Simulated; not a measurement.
What PBE and CCSDT(Q) cost for CHGeSi

CHGeSi has 4 atoms, and is taken here as neutral and with spin multiplicity 4, which need not be its ground state. A run at the CCSDT(Q)/cc-pVDZ level (64 basis functions) finished in 3.0 min, on 1 thread of an Arm Neoverse V1. Every run below took under five minutes.

Neighbour distances: Ge–Si 2.33 Å, Ge–C 1.90 Å, Si–H 1.54 Å. Single points, run with an electronic-structure code. Each one ran with 1 thread of an Arm Neoverse V1.

Method    Basis                   Energy (hartree)  Correlation energy (hartree)  Wall time  Notes
PBE       cc-pVDZ (64 functions)  −2404.40281       –                             18 s       unrestricted
revPBE    cc-pVDZ (64 functions)  −2404.69402       –                             17 s       unrestricted
r²SCAN    cc-pVDZ (64 functions)  −2404.84969       –                             37 s       unrestricted
HF        cc-pVDZ (64 functions)  −2402.49590       –                             14 s       unrestricted
B3LYP     cc-pVDZ (64 functions)  −2404.97119       –                             14 s       unrestricted
PBE0      cc-pVDZ (64 functions)  −2404.47506       –                             7.5 s      unrestricted
ωB97M-V   cc-pVDZ (64 functions)  −2404.74870       –                             36 s       unrestricted
B2PLYP    cc-pVDZ (64 functions)  −2404.31743       –                             10 s       20 frozen orbitals; unrestricted
MP2       STO-3G (33 functions)   −2375.08974       −0.08253                      0.85 s     20 frozen orbitals; restricted open-shell; no search from other starts; also forces
RPA@PBE   cc-pVDZ (64 functions)  −2402.90971       −0.47735                      24 s       20 frozen orbitals; unrestricted
CCSD(T)   cc-pVDZ (64 functions)  −2402.77760       −0.28170                      71 s       20 frozen orbitals; unrestricted
CCSDT(Q)  cc-pVDZ (64 functions)  −2402.78388       −0.28798                      3.0 min    20 frozen orbitals; unrestricted

No ratio to PBE/cc-pVDZ is drawn for the higher levels, because of different settings or searches for a lower state. ⟨S²⟩ of the unrestricted determinant reaches 4.45, against 3.75 for a pure spin state. CCSDT(Q)/cc-pVDZ lies 6.28 millihartree below CCSD(T)/cc-pVDZ. The T1 diagnostic reaches 0.076, so coupled cluster is less dependable here than usual.

The CCSDT(Q)/cc-pVDZ run was launched with:
    dft run in.yaml --threads 1 --pin off --events-out ev --progress --plain --max-ram 2393MiB

Each time is the wall time of a single run on a shared host, where other jobs can slow it. The program was a development build of December 2026, and later builds may differ in speed. Unless noted, its times include a search for a lower state from other starts. The results hold for the settings shown, and need not be converged.
